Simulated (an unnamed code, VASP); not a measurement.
# What PBE and r²SCAN cost for Cu3Al

The system is a crystal of composition Cu3Al. A relaxation of cell and atoms at the r²SCAN level (8 atoms, 8×8×8 k mesh) needed 2.5 min in the unnamed code, on 2 threads of an Intel Xeon 6975P-C (Granite Rapids).

Starting cell: 8 atoms, space group Pmmn, edges of 4.173, 5.107 and 4.512 Å, angles of 90°, 12.02 Å³ per atom. Relaxations of cell and atoms, run with the unnamed code. Settings: an 8×8×8 k mesh; no spin polarisation. Each one ran with 2 threads of an Intel Xeon 6975P-C (Granite Rapids).
- LDA (plane waves to 420 eV with PAW): 90 s; relaxed volume 11.53 Å³/atom, no gap
- PBE (plane waves to 420 eV with PAW): 77 s; relaxed volume 12.50 Å³/atom, no gap
- r²SCAN (plane waves to 500 eV with PAW): 2.5 min; relaxed volume 12.05 Å³/atom, no gap

No ratio to PBE is drawn for r²SCAN, since the runs differ in settings.

Another cell: 16 atoms, space group Pmmn, edges of 4.188, 5.130 and 8.970 Å, angles of 90°, 12.05 Å³ per atom. Single point with forces and stress, computed with VASP 6.6.1. Settings: plane waves to 520 eV with PAW (Al, Cu); a 9×8×5 k mesh; no spin polarisation; r²SCAN on one NVIDIA H100 GPU and 1 MPI rank on an AMD EPYC 7R13 (Zen 3). Result: no gap, pressure 0.4 GPa, largest force 0.018 eV/Å.

The r²SCAN (unnamed code) run was launched with `dft run input.yaml --threads 2 --pin off --max-ram 5120MiB --backend cpu --events-out ev --progress --plain --runs-dir out`.

Each time is the wall time of a single run on a shared host, where other jobs can slow it. The unnamed code was a development build of December 2026, and later builds may differ in speed. Results belong to these settings; their convergence is not shown here.
